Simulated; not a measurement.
# BSiH3OBrCl at 2 levels of theory: results, times and hardware

BSiH3OBrCl (SMILES Cl[SiH]=[O+][BH2-]Br) has 8 atoms, and is taken here as neutral and with spin multiplicity 1. A run at the r²SCAN-D4/def2-SVP level (111 basis functions) took 2.5 s, on 2 threads of an Arm Neoverse V1. Every run below took under ten seconds.

Neighbour distances include: B–Br 1.98 Å, Si–Cl 1.96 Å, Si–O 1.53 Å, B–O 1.56 Å. Single points, run with an electronic-structure code. Each run used 2 threads of an Arm Neoverse V1.

| Method | Basis | Energy (hartree) | Wall time | Notes |
| --- | --- | --- | --- | --- |
| r²SCAN-D4 | def2-SVP (111 functions) | −3425.06064 | 2.5 s | no search from other starts |
| HF | STO-3G (49 functions) | −3384.86737 | 0.26 s |  |

No ratio is drawn from the two times, since the runs differ in settings.

The r²SCAN-D4/def2-SVP run was launched with `dft run input.yaml --threads 2 --pin off --max-ram 4350MiB --events-out events.jsonl --progress --plain --runs-dir runs`.

Times are wall-clock times, each measured once on a shared host, where other jobs can slow it. The program was a development build of December 2026, and later builds may differ in speed. Unless noted, its times include a search for a lower state from other starts. Results belong to these settings; their convergence is not shown here.
